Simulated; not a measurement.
How long does CCSDT(Q) take for GaSiH3?

GaSiH3 has 5 atoms, and is taken here as neutral and with spin multiplicity 3, which need not be its ground state. A run at the CCSDT(Q)/cc-pVTZ level (119 basis functions) needed 20 s, on one NVIDIA H100 GPU and 2 threads of an AMD EPYC 7R13 (Zen 3).

Neighbour distances: Ga–Si 2.26 Å, Ga–H 1.58 Å, Si–H 1.60 Å. Single points, run with an electronic-structure code. Settings: cc-pVTZ (119 functions); unrestricted.

Method    Energy (hartree)  Correlation energy (hartree)  Dipole (D)  Wall time  Hardware                                            Notes
PBE       −2215.57246       –                             –           3.1 s      1 × NVIDIA H100 + 2 threads, AMD EPYC 7R13 (Zen 3)
r²SCAN    −2215.97953       –                             0.95        3.5 s      1 × NVIDIA H100 + 2 threads, AMD EPYC 7R13 (Zen 3)  also forces
HF        −2213.80176       –                             –           12 s       1 thread, AMD EPYC 7R13 (Zen 3)
B3LYP     −2216.08747       –                             –           2.3 s      1 × NVIDIA H100 + 2 threads, AMD EPYC 7R13 (Zen 3)
BHLYP     −2215.98150       –                             –           1.6 s      1 × NVIDIA H100 + 2 threads, AMD EPYC 7R13 (Zen 3)
ωB97M-V   −2215.87469       –                             0.78        3.4 s      1 × NVIDIA H100 + 2 threads, AMD EPYC 7R13 (Zen 3)  also forces
B2PLYP    −2215.46940       –                             –           2.2 s      1 × NVIDIA H100 + 2 threads, AMD EPYC 7R13 (Zen 3)  19 frozen orbitals
RPA@PBE   −2214.15093       −0.39173                      –           4.4 s      1 × NVIDIA H100 + 2 threads, AMD EPYC 7R13 (Zen 3)  19 frozen orbitals
CCSD(T)   −2214.02502       −0.22323                      –           19 s       1 × NVIDIA H100 + 2 threads, AMD EPYC 7R13 (Zen 3)  19 frozen orbitals; also forces
CCSDT(Q)  −2214.02721       −0.22542                      –           20 s       1 × NVIDIA H100 + 2 threads, AMD EPYC 7R13 (Zen 3)  19 frozen orbitals

No ratio to PBE is drawn for the higher levels, because of different settings or searches for a lower state. CCSDT(Q) lies 2.19 millihartree below CCSD(T).

The CCSDT(Q) run was launched with:
    dft run in.yaml --threads 2 --pin off --events-out ev --progress --plain --max-ram 16896MiB --backend cuda --devices 0, --max-vram 18GiB

Each time is the wall time of a single run on a host shared with other jobs, which makes it rough. Other jobs may have used the GPU too. The program was a development build of December 2026, and later builds may differ in speed. Unless noted, its times include a search for a lower state from other starts. Results belong to these settings; their convergence is not shown here.
